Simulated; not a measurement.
# Timings for Si47C48H2: PBE, HSE06 and more

The system is a supercell of composition Si47C48H2 with a charge of +2 per cell. A run at the HSE06 level (97 atoms, 1×1×1 shifted k mesh) finished in 18 s, on one NVIDIA H100 GPU and 4 threads of an AMD EPYC 7R13 (Zen 3), building on an earlier run.

Cell: 97 atoms, edges of 10.718, 10.718 and 10.129 Å, angles of 90°, 90° and 120°, 10.39 Å³ per atom. Single points with forces, run with an electronic-structure code. Settings: no spin polarisation. Each one ran with one NVIDIA H100 GPU and 4 threads of an AMD EPYC 7R13 (Zen 3).
- PBE (plane waves to 420 eV with PAW (an earlier set); 2×2×2 shifted mesh; started from an earlier run; also populations and analysis of states): 7.1 s; gap 0.12 eV, largest force 0.173 eV/Å
- r²SCAN (plane waves to 500 eV with PAW (an earlier set); 1×1×1 shifted mesh): 3.3 s; gap 0.27 eV, largest force 0.221 eV/Å
- HSE06 (plane waves to 420 eV with PAW (an earlier set); 1×1×1 shifted mesh; started from an earlier run; also populations and analysis of states): 18 s; gap 0.68 eV, largest force 0.582 eV/Å

No ratio to PBE is drawn for r²SCAN or HSE06, since the runs differ in settings.

Each time is the wall time of a single run on a shared host, where other jobs can slow it. Other jobs may have used the GPU too. The program was a development build of December 2026, and later builds may differ in speed. Gaps lie between the cell's highest filled and lowest empty level on the k mesh. The results hold for the settings shown, and need not be converged.
